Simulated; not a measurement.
SiNH5S2 at 11 levels of theory: results, times and hardware

SiNH5S2 (SMILES N[SiH2]SS) has 9 atoms, and is taken here as neutral and with spin multiplicity 1. A run at the CCSD(T)/def2-TZVPP level (227 basis functions) took 1.8 min, on 2 threads of an Arm Neoverse V2. Every run below took under five minutes.

Neighbour distances include: S–S 2.06 Å, Si–S 2.16 Å, Si–N 1.71 Å, S–H 1.35 Å. Single points, computed with an electronic-structure code. Each run used 2 threads of an Arm Neoverse V2.

Method        Basis                       Energy (hartree)  Correlation energy (hartree)  HOMO–LUMO gap (eV)  Dipole (D)  Wall time  Notes
LDA           def2-TZVPP (227 functions)  −1139.38072       –                             3.78                –           1.8 s
revPBE-D4     def2-TZVPP (227 functions)  −1143.55633       –                             3.90                –           3.0 s
B97M-V        def2-TZVPP (227 functions)  −1143.46978       –                             4.50                –           13 s
r²SCAN-D4     def2-TZVPP (227 functions)  −1143.64717       –                             4.32                2.44        7.5 s      also forces
CAM-B3LYP-D4  def2-TZVPP (227 functions)  −1143.76467       –                             8.51                –           5.5 s
HSE06-D4      def2-TZVPP (227 functions)  −1143.27499       –                             5.28                –           5.0 s
PBE0-D4       def2-TZVPP (227 functions)  −1143.29971       –                             6.05                –           4.6 s
B2PLYP        def2-TZVPP (227 functions)  −1143.33586       –                             –                   –           7.0 s      16 frozen orbitals
MP2           def2-QZVPP (417 functions)  −1142.26203       −0.75013                      –                   –           24 s       16 frozen orbitals
RPA@PBE       def2-TZVPP (227 functions)  −1142.60265       −1.18184                      –                   –           6.5 s      16 frozen orbitals
CCSD(T)       def2-TZVPP (227 functions)  −1142.25526       −0.77824                      –                   –           1.8 min    16 frozen orbitals

With matching settings and hardware, B2PLYP/def2-TZVPP took about 3.9 times as long as LDA/def2-TZVPP, RPA@PBE/def2-TZVPP about 3.6 times and CCSD(T)/def2-TZVPP about 60 times. No ratio to LDA/def2-TZVPP is drawn for r²SCAN-D4/def2-TZVPP or MP2/def2-QZVPP, since the runs differ in settings.

The CCSD(T)/def2-TZVPP run was launched with:
    dft run in.yaml --threads 2 --pin off --events-out ev --progress --plain --max-ram 4352MiB

Times are wall-clock times, each measured once on a shared host, where other jobs can slow it. The times of the program are those of a development build of December 2026. Unless noted, its times include a search for a lower state from other starts. Results belong to these settings; their convergence is not shown here.
